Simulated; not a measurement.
# The cost of calculations on BSiH2OCl

BSiH2OCl has 6 atoms, and is taken here as neutral and with spin multiplicity 1. A run at the r²SCAN-D4/def2-SVP level (74 basis functions) finished in 2.3 s, on 1 thread of an AMD EPYC 7R43 (Zen 3). Every run below took under ten seconds.

Neighbour distances: B–Cl 1.84 Å, Si–O 1.52 Å, B–O 1.50 Å, B–H 1.19 Å. Single points, run with an electronic-structure code. Each run used 1 thread of an AMD EPYC 7R43 (Zen 3).
- r²SCAN-D4 (def2-SVP, 74 functions; no search from other starts): 2.3 s; energy −850.57423 hartree, HOMO–LUMO gap 1.72 eV
- HF (STO-3G, 30 functions): 0.26 s; energy −839.63078 hartree

No cost ratio is given, since the runs differ in settings.

The r²SCAN-D4/def2-SVP run was launched with `dft run input.yaml --threads 1 --pin off --max-ram 2610MiB --events-out events.jsonl --progress --plain --runs-dir runs`.

Times are wall-clock times, each measured once on a shared host, where other jobs can slow it. The program was a development build of December 2026, and later builds may differ in speed. Unless noted, its times include a search for a lower state from other starts. Results belong to these settings; their convergence is not shown here.
